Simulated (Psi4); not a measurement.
What PBE and MP3 cost for CF2I

CF2I (SMILES F[C](F)I) has 4 atoms, and is taken here as neutral and with spin multiplicity 4, which need not be its ground state. A run at the MP3/def2-SVP level (68 basis functions) finished in 9.9 s in Psi4, on 1 thread of an AMD EPYC 7R43 (Zen 3). Every run below took under a minute.

Neighbour distances: C–I 2.11 Å, C–F 1.31 Å. Single points, run with Psi4 1.11. Settings: unrestricted.

Method      Basis                    Energy (hartree)  Correlation energy (hartree)  Dipole (D)  Wall time  Hardware                                       Notes
PBE         def2-SVP (68 functions)  −534.80826        –                             1.35        9.9 s      1 thread, Intel Xeon 6975P-C (Granite Rapids)  core potential
r²SCAN      def2-SVP (68 functions)  −535.06431        –                             1.59        22 s       1 thread, Intel Xeon 6975P-C (Granite Rapids)  core potential; also forces
HF          3-21G (58 functions)     −7122.52596       –                             2.64        2.8 s      1 thread, AMD EPYC 7R43 (Zen 3)
B3LYP       def2-SVP (68 functions)  −535.13899        –                             1.74        15 s       1 thread, Intel Xeon 6975P-C (Granite Rapids)  core potential; also forces
HSE06       def2-SVP (68 functions)  −534.85079        –                             1.73        56 s       1 thread, AMD EPYC 7R43 (Zen 3)                core potential; also forces
PBE0        def2-SVP (68 functions)  −534.83183        –                             1.75        13 s       1 thread, Intel Xeon 6975P-C (Granite Rapids)  core potential
DSD-PBEP86  def2-SVP (68 functions)  −534.15093        –                             –           24 s       1 thread, AMD EPYC 7R43 (Zen 3)                7 frozen orbitals; core potential; density fitting for correlation
MP3         def2-SVP (68 functions)  −533.55372        −0.57758                      –           9.9 s      1 thread, AMD EPYC 7R43 (Zen 3)                7 frozen orbitals; core potential

At the same numerical settings on the same kind of machine, B3LYP/def2-SVP took about 0.67 times as long as r²SCAN/def2-SVP. A ratio under one can come from fewer iterations or a quieter host. No ratio to r²SCAN/def2-SVP is drawn for the other higher levels, since the runs differ in hardware or settings.

The MP3/def2-SVP run was launched with:
    python run_ase.py

Each time is the wall time of a single run on a shared host, where other jobs can slow it. Results belong to these settings; their convergence is not shown here.
